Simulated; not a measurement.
# ZnBSnSiH3: results and run times by method

ZnBSnSiH3 has 7 atoms, and is taken here as neutral and with spin multiplicity 1. A run at the r²SCAN-D4/def2-SVP level (104 basis functions) took 3.3 s, on 2 threads of an Arm Neoverse V2. Every run below took under ten seconds.

Neighbour distances include: Sn–Si 2.52 Å, B–Sn 2.36 Å, Zn–Si 2.52 Å, Zn–B 2.20 Å. Single points, computed with an electronic-structure code. Each one ran with 2 threads of an Arm Neoverse V2.
- r²SCAN-D4 (def2-SVP, 104 functions; no search from other starts; core potential): 3.3 s; energy −2309.39245 hartree, HOMO–LUMO gap 1.16 eV
- HF (STO-3G, 62 functions): 5.4 s; energy −8032.15141 hartree

No ratio is drawn from the two times, since the runs differ in settings.

The r²SCAN-D4/def2-SVP run was launched with `dft run input.yaml --threads 2 --pin off --max-ram 4350MiB --events-out events.jsonl --progress --plain --runs-dir runs`.

Times are wall-clock times, each measured once on a host shared with other jobs, which makes it rough. The program was a development build of December 2026, and later builds may differ in speed. Unless noted, its times include a search for a lower state from other starts. The results hold for the settings shown, and need not be converged.
